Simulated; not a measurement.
Timings for C5H4N4: r²SCAN, CCSD(T) and more

C5H4N4 (SMILES C=Cc1nc(C#N)n[nH]1) has 13 atoms, and is taken here as neutral and with spin multiplicity 1. A run at the CCSD(T)/def2-SVP level (146 basis functions) needed 39 s, on 4 threads of an Arm Neoverse V2. Every run below took under a minute.

Neighbour distances include: N–N 1.34 Å, C–N 1.16 to 1.37 Å, C–C 1.34 to 1.46 Å, N–H 1.02 Å. Single points, computed with an electronic-structure code. Each run used 4 threads of an Arm Neoverse V2.

Method   Basis                       Energy (hartree)  Correlation energy (hartree)  Wall time  Notes
MP2      def2-TZVPP (335 functions)  −411.12273        −1.55502                      11 s       9 frozen orbitals
CCSD(T)  def2-SVP (146 functions)    −410.46672        −1.36568                      39 s       9 frozen orbitals

No ratio is drawn from the two times, since the runs differ in settings.

Another geometry was used too. Neighbour distances include: N–N 1.33 Å, C–N 1.14 to 1.36 Å, C–C 1.33 to 1.44 Å, N–H 1.01 Å. Single point, computed with an electronic-structure code. Settings: def2-SVP (146 functions); no search from other starts. r²SCAN-D4 took 2.1 s on 4 threads of an Arm Neoverse V2. Result: energy −411.35876 hartree.

The CCSD(T)/def2-SVP run was launched with:
    dft run input.yaml --threads 4 --pin off --max-ram 7830MiB --events-out events.jsonl --progress --plain --runs-dir runs

Times are wall-clock times, each measured once on a shared host, where other jobs can slow it. The times of the program are those of a development build of December 2026. Unless noted, its times include a search for a lower state from other starts. Results belong to these settings; their convergence is not shown here.
